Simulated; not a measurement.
# CH5NOS: results and run times by method

CH5NOS (SMILES NSCO) has 9 atoms, and is taken here as neutral and with spin multiplicity 1. A run at the CCSD(T)/def2-TZVP level (160 basis functions) needed 28 s, on 2 threads of an Arm Neoverse V2.

Neighbour distances include: N–S 1.74 Å, C–S 1.86 Å, C–O 1.38 Å, O–H 0.98 Å. Single points, computed with an electronic-structure code. Hardware for each run: 2 threads of an Arm Neoverse V2.
- PBE0 (def2-TZVPD, 205 functions; also forces): 4.5 s; energy −569.01751 hartree, HOMO–LUMO gap 6.26 eV, dipole 2.20 D
- CCSD(T) (def2-TZVP, 160 functions; 8 frozen orbitals): 28 s; energy −568.53314 hartree, correlation energy −0.86115 hartree

No cost ratio is given, since the runs differ in settings.

Another geometry was used too. Neighbour distances include: N–S 1.73 Å, C–S 1.84 Å, C–O 1.38 Å, O–H 0.97 Å. Single point, run with an electronic-structure code. Settings: def2-SVP (85 functions); no search from other starts. r²SCAN-D4 took 1.2 s on 2 threads of an Arm Neoverse V2. Result: energy −568.87783 hartree.

The CCSD(T)/def2-TZVP run was launched with `dft run input.yaml --threads 2 --pin off --max-ram 4350MiB --events-out events.jsonl --progress --plain --runs-dir runs`.

Each time is the wall time of a single run on a shared host, where other jobs can slow it. The times of the program are those of a development build of December 2026. Unless noted, its times include a search for a lower state from other starts. The results hold for the settings shown, and need not be converged.
